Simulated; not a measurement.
# Timings for NaSiH2SF: HF and r²SCAN

NaSiH2SF has 6 atoms, and is taken here as neutral and with spin multiplicity 1. A run at the r²SCAN-D4/def2-SVP level (75 basis functions) finished in 2.9 s, on 1 thread of an Arm Neoverse V1. Every run below took under ten seconds.

Neighbour distances include: Si–S 2.06 Å, Na–S 2.54 Å, Na–Si 3.44 Å, Si–F 1.65 Å. Single points, run with an electronic-structure code. Each run used 1 thread of an Arm Neoverse V1.
- r²SCAN-D4 (def2-SVP, 75 functions; no search from other starts): 2.9 s; energy −950.68407 hartree
- HF (STO-3G, 34 functions): 0.18 s; energy −937.87644 hartree

No ratio is drawn from the two times, since the runs differ in settings.

The r²SCAN-D4/def2-SVP run was launched with `dft run input.yaml --threads 1 --pin off --max-ram 2610MiB --events-out events.jsonl --progress --plain --runs-dir runs`.

Each time is the wall time of a single run on a host shared with other jobs, which makes it rough. The times of the program are those of a development build of December 2026. Unless noted, its times include a search for a lower state from other starts. The results hold for the settings shown, and need not be converged.
